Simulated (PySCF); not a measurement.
# What KT2 and PBE0 cost for C2H8S2Si

C2H8S2Si (SMILES CS[SiH2]SC) has 13 atoms, and is taken here as neutral and with spin multiplicity 1. An NMR calculation at the PBE0/pcSseg-1 level (146 basis functions) needed 44 s in PySCF, on 1 thread of an Intel Xeon at 2.5 GHz. Every run below took under a minute.

Neighbour distances: Si–S 2.13 to 2.15 Å, C–S 1.82 Å, Si–H 1.49 to 1.50 Å, C–H 1.10 Å. NMR calculations, run with PySCF 2.14.0 (with in-house routines). Settings: pcSseg-1 (146 functions); density fitting. Each run used 1 thread of an Intel Xeon at 2.5 GHz.

| Method | Mean C shielding (ppm) | Mean H shielding (ppm) | HOMO–LUMO gap (eV) | Wall time | Notes |
| --- | --- | --- | --- | --- | --- |
| KT2 | 167.8 | 28.30 | 4.96 | 46 s |  |
| PBE0 | 169.7 | 28.47 | 7.07 | 44 s | also field gradients and fields on a grid |

No cost ratio is given, since the runs differ in settings.

Times are wall-clock times, each measured once on a shared host, where other jobs can slow it. The results hold for the settings shown, and need not be converged.
